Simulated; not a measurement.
# B2S3 at 2 levels of theory: results, times and hardware

The system is a crystal of composition B2S3. A run at the r²SCAN level (10 atoms, 6×6×6 k mesh) took 2.0 min, on 2 threads of an Intel Xeon at 2.5 GHz (Skylake/Cascade Lake). Every run below took under five minutes.

Cell: 10 atoms, space group R-3c, edges of 5.457, 5.457 and 8.377 Å, angles of 71°, 71° and 60°, 20.01 Å³ per atom. Single points with forces, stress, Bader charges and fields on a grid, computed with an electronic-structure code. Settings: plane waves to 500 eV with PAW; a 6×6×6 k mesh; no spin polarisation. Each one ran with 2 threads of an Intel Xeon at 2.5 GHz (Skylake/Cascade Lake).

| Method | Gap (eV) | Pressure (GPa) | Largest force (eV/Å) | Wall time |
| --- | --- | --- | --- | --- |
| PBE | 1.51 | 0.7 | 0.053 | 2.3 min |
| r²SCAN | 1.81 | −0.5 | 0.070 | 2.0 min |

No cost ratio is given, since the runs differ in settings. The gap is 0.30 eV wider with r²SCAN than with PBE.

The r²SCAN run was launched with `dft run input.yaml --threads 2 --pin off --max-ram 4096MiB --backend cpu --events-out ev --progress --plain --runs-dir out`.

Each time is the wall time of a single run on a host shared with other jobs, which makes it rough. The program was a development build of December 2026, and later builds may differ in speed. Gaps are read on the k mesh, which can miss the band edges. The results hold for the settings shown, and need not be converged.
